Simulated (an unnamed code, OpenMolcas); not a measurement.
# CH2S2 at 13 levels of theory: results, times and hardware

CH2S2 (SMILES C1SS1) has 5 atoms, and is taken here as neutral and with spin multiplicity 1. A run at the CCSD(T)/def2-QZVPP level (257 basis functions) took 9.1 min in the unnamed code, on 2 threads of an Arm Neoverse V1.

Neighbour distances: S–S 2.07 Å, C–S 1.78 Å, C–H 1.08 Å. Single points, computed with the unnamed code. Hardware for each run: 2 threads of an Arm Neoverse V1.

| Method | Basis | Energy (hartree) | Correlation energy (hartree) | HOMO–LUMO gap (eV) | Dipole (D) | Wall time | Notes |
| --- | --- | --- | --- | --- | --- | --- | --- |
| BLYP-D4 | def2-TZVPP (143 functions) | −835.69719 | – | 2.39 | – | 1.2 s |  |
| revPBE-D4 | def2-TZVPP (143 functions) | −835.57218 | – | 2.43 | – | 1.1 s |  |
| B97M-V | def2-TZVPP (143 functions) | −835.50681 | – | 2.91 | – | 5.5 s |  |
| r²SCAN-D4 | def2-TZVPP (143 functions) | −835.63148 | – | 2.75 | 1.66 | 3.2 s | also forces |
| HSE06-D4 | def2-TZVPP (143 functions) | −835.37251 | – | 3.79 | – | 1.8 s |  |
| PBE0-D4 | def2-TZVPP (143 functions) | −835.38959 | – | 4.57 | – | 1.6 s |  |
| r²SCAN0-D4 | def2-TZVPP (143 functions) | −835.61755 | – | 4.78 | – | 3.0 s |  |
| B2PLYP | def2-TZVPP (143 functions) | −835.41886 | – | – | – | 2.8 s | 11 frozen orbitals |
| RPA@PBE | def2-TZVPP (143 functions) | −834.91459 | −0.84775 | – | – | 2.3 s | 11 frozen orbitals |
| CCSD(T) | def2-TZVPP (143 functions) | −834.67530 | −0.57365 | – | – | 10 s | 11 frozen orbitals |
| CCSD(T) | def2-QZVPP (257 functions) | −834.73931 | −0.61337 | – | – | 9.1 min | 11 frozen orbitals |

With matching settings and hardware, B2PLYP/def2-TZVPP took about 2.2 times as long as BLYP-D4/def2-TZVPP, RPA@PBE/def2-TZVPP about 1.8 times and CCSD(T)/def2-TZVPP about 8.0 times. No ratio to BLYP-D4/def2-TZVPP is drawn for r²SCAN-D4/def2-TZVPP or CCSD(T)/def2-QZVPP, since the runs differ in settings.

Another geometry was used too. Neighbour distances: S–S 2.05 Å, C–S 1.79 Å, C–H 1.08 Å. Single points, run with OpenMolcas 26.06. Each one ran with 1 thread of an Arm Neoverse V2.

| Method | Basis | Energy (hartree) | Correlation energy (hartree) | HOMO–LUMO gap (eV) | Dipole (D) | Notes |
| --- | --- | --- | --- | --- | --- | --- |
| PBE | def2-TZVP (117 functions) | −835.31962 | – | 2.46 | 1.56 | also forces |
| PBE0 | def2-TZVP (117 functions) | −835.38509 | – | 4.63 | 1.62 | also forces |
| B2PLYP | 6-311+G** (94 functions) | −835.36174 | – | – | – | 11 frozen orbitals |
| MP2 | pcseg-2 (126 functions) | −834.59211 | −0.49397 | – | – | 11 frozen orbitals |

With matching settings and hardware, PBE0/def2-TZVP took about as long as PBE/def2-TZVP. No ratio to PBE/def2-TZVP is drawn for B2PLYP/6-311+G** or MP2/pcseg-2, since the runs differ in settings.

The CCSD(T)/def2-QZVPP run was launched with `dft run in.yaml --threads 2 --pin off --events-out ev --progress --plain --max-ram 4352MiB`.

Each time is the wall time of a single run on a shared host, where other jobs can slow it. The times of the unnamed code are those of a development build of December 2026. Unless noted, its times include a search for a lower state from other starts. The results hold for the settings shown, and need not be converged.
